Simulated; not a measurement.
What PBE and RPA@PBE cost for Cd4O4

Cd4O4 has 8 atoms, and is taken here with a charge of −1 and with spin multiplicity 2. A run at the RPA@PBE/def2-SVPD level (228 basis functions) took 60 s, on 4 threads of an Arm Neoverse N1, building on an earlier run. Every run below took under five minutes.

Neighbour distances: Cd–Cd 2.87 to 3.10 Å, Cd–O 2.11 to 2.29 Å, O–O 1.31 Å. Single points, computed with an electronic-structure code. Settings: unrestricted; no search from other starts; core potential; started from an earlier run. Hardware for each run: 4 threads of an Arm Neoverse N1.

Method     Basis                       Energy (hartree)  Correlation energy (hartree)  Wall time  Notes
LDA        def2-TZVPD (320 functions)  −968.80953        –                             14 s
PBE-D4     def2-TZVPD (320 functions)  −971.81184        –                             62 s       also forces
r²SCAN-D4  def2-TZVPD (320 functions)  −972.15251        –                             62 s
HF         def2-TZVPD (320 functions)  −966.90998        –                             74 s
PBE0-D4    def2-TZVPD (320 functions)  −971.70317        –                             70 s
B2PLYP     def2-TZVPD (320 functions)  −971.29337        –                             2.3 min    4 frozen orbitals
MP2        def2-SVPD (228 functions)   −968.76454        −2.35048                      51 s       4 frozen orbitals
RPA@PBE    def2-SVPD (228 functions)   −969.52009        −3.30787                      60 s       4 frozen orbitals

No ratio to PBE-D4/def2-TZVPD is drawn for the higher levels, since the runs differ in settings. ⟨S²⟩ of the unrestricted determinant reaches 1.84, against 0.75 for a pure spin state.

The RPA@PBE/def2-SVPD run was launched with:
    dft run in.yaml --threads 4 --pin off --events-out ev --progress --plain --max-ram 4787MiB

Times are wall-clock times, each measured once on a host shared with other jobs, which makes it rough. The program was a development build of December 2026, and later builds may differ in speed. The results hold for the settings shown, and need not be converged.
